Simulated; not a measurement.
# Timings for Rb4Sb: PBE and r²SCAN

The system is a crystal of composition Rb4Sb. A run at the r²SCAN level (5 atoms, 6×6×6 k mesh) finished in 97 s, on 1 thread of an AMD EPYC 7B13 (Zen 3). Every run below took under five minutes.

Cell: 5 atoms, space group Im-3m, edges of 7.587 Å, angles of 109.5°, 67.23 Å³ per atom. Single points with forces, stress, bands on a path, DOS, Bader charges, populations and fields on a grid, computed with an electronic-structure code. Settings: a 6×6×6 k mesh; no spin polarisation. Each run used 1 thread of an AMD EPYC 7B13 (Zen 3).

| Method | Basis | Gap (eV) | Pressure (GPa) | Wall time |
| --- | --- | --- | --- | --- |
| PBE | PAW, 420 eV | none | 0.0 | 65 s |
| r²SCAN | PAW, 500 eV | none | −0.1 | 97 s |

No cost ratio is given, since the runs differ in settings.

The r²SCAN run was launched with `dft run input.yaml --threads 1 --pin off --max-ram 2560MiB --backend cpu --events-out ev --progress --plain --runs-dir out`.

Times are wall-clock times, each measured once on a shared host, where other jobs can slow it. The program was a development build of December 2026, and later builds may differ in speed. The results hold for the settings shown, and need not be converged.
